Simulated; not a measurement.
# What PBE and PBE0 cost for CH5AlBN

CH5AlBN has 9 atoms, and is taken here as neutral and with spin multiplicity 1. A geometry optimisation at the PBE0-D4/def2-TZVP level (160 basis functions) took 52 s, on 2 threads of an AMD EPYC 9R45 (Zen 5).

Neighbour distances at the start include: Al–C 1.94 Å, Al–B 1.99 Å, C–N 1.35 Å, Al–H 1.60 Å. Geometry optimisation, computed with an electronic-structure code. Settings: def2-TZVP (160 functions). PBE0-D4 took 52 s on 2 threads of an AMD EPYC 9R45 (Zen 5). Result: energy −362.88701 hartree, dipole 1.89 D.

Neighbour distances at the start include: Al–C 1.99 Å, Al–B 2.12 Å, C–N 1.28 Å, Al–H 1.60 Å. Geometry optimisation, run with an electronic-structure code. Settings: def2-SVP (85 functions). PBE-D4 took 9.5 s on 2 threads of an AMD EPYC 9R45 (Zen 5). Result: energy −362.53781 hartree, dipole 4.28 D.

The PBE0-D4/def2-TZVP run was launched with `dft run in.yaml --threads 2 --pin off --events-out ev --progress --plain --max-ram 4352MiB`.

Each time is the wall time of a single run on a host shared with other jobs, which makes it rough. The program was a development build of December 2026, and later builds may differ in speed. Unless noted, its times include a search for a lower state from other starts. Results belong to these settings; their convergence is not shown here.
